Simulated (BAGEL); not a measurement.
C2H2Cl2N at 3 levels of theory: results, times and hardware

C2H2Cl2N has 7 atoms, and is taken here with a charge of +1 and with spin multiplicity 1. A run at the B3LYP/def2-SVP level (88 basis functions) took 12 s in BAGEL, on 1 thread of an Arm Neoverse V1. Every run below took under a minute.

Neighbour distances: C–Cl 1.77 Å, C–N 1.22 Å, C–C 1.53 Å, C–H 1.09 to 1.10 Å. Single points, run with BAGEL 1.2.2. Settings: def2-SVP (88 functions); density fitting with qzvpp-jkfit. Each run used 1 thread of an Arm Neoverse V1.

Method  Energy (hartree)  HOMO–LUMO gap (eV)  Wall time
HF      −1049.50848       9.56                2.1 s
B3LYP   −1051.74578       1.89                12 s
PBE0    −1051.25893       2.30                11 s

No ratio to HF is drawn for B3LYP or PBE0, because of a very short run.

The B3LYP run was launched with:
    BAGEL_NUM_THREADS=1 BAGEL job.json > job.out

Times are wall-clock times, each measured once on a host shared with other jobs, which makes it rough. The results hold for the settings shown, and need not be converged.
